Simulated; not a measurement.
The cost of calculations on Si2H3OF2

Si2H3OF2 has 8 atoms, and is taken here with a charge of +1 and with spin multiplicity 1. A run at the CCSD(T)/def2-mTZVPP level (141 basis functions) took 11 s, on 4 threads of an Arm Neoverse V2.

Neighbour distances: Si–F 1.59 Å, Si–O 1.61 to 1.65 Å, Si–H 1.48 Å. Single points, computed with an electronic-structure code. Each one ran with 4 threads of an Arm Neoverse V2.

Method   Basis                        Energy (hartree)  Correlation energy (hartree)  Wall time  Notes
HSE06    6-31++G** (116 functions)    −854.93487        –                             1.3 s
CCSD(T)  def2-mTZVPP (141 functions)  −855.48138        −0.86301                      11 s       13 frozen orbitals; density fitting; scalar-relativistic

No cost ratio is given, since the runs differ in settings.

The CCSD(T)/def2-mTZVPP run was launched with:
    dft run in.yaml --threads 4 --pin off --events-out ev --progress --plain --max-ram 10444MiB

Each time is the wall time of a single run on a host shared with other jobs, which makes it rough. The program was a development build of December 2026, and later builds may differ in speed. Unless noted, its times include a search for a lower state from other starts. Results belong to these settings; their convergence is not shown here.
